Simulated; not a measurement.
# The cost of calculations on C5H10Cl2

C5H10Cl2 (SMILES CC(C)(C)C(Cl)Cl) has 17 atoms, and is taken here as neutral and with spin multiplicity 1. A run at the r²SCAN-D4/def2-SVP level (156 basis functions) needed 2.3 s, on 4 threads of an Arm Neoverse V1.

Neighbour distances: C–Cl 1.78 Å, C–C 1.53 Å, C–H 1.09 Å. Single points, computed with an electronic-structure code. Hardware for each run: 4 threads of an Arm Neoverse V1.
- r²SCAN-D4 (def2-SVP, 156 functions; no search from other starts): 2.3 s; energy −1116.35119 hartree
- HF (STO-3G, 53 functions): 0.26 s; energy −1102.03428 hartree

No cost ratio is given, since the runs differ in settings.

The r²SCAN-D4/def2-SVP run was launched with `dft run input.yaml --threads 4 --pin off --max-ram 7830MiB --events-out events.jsonl --progress --plain --runs-dir runs`.

Each time is the wall time of a single run on a host shared with other jobs, which makes it rough. The times of the program are those of a development build of December 2026. Unless noted, its times include a search for a lower state from other starts. Results belong to these settings; their convergence is not shown here.
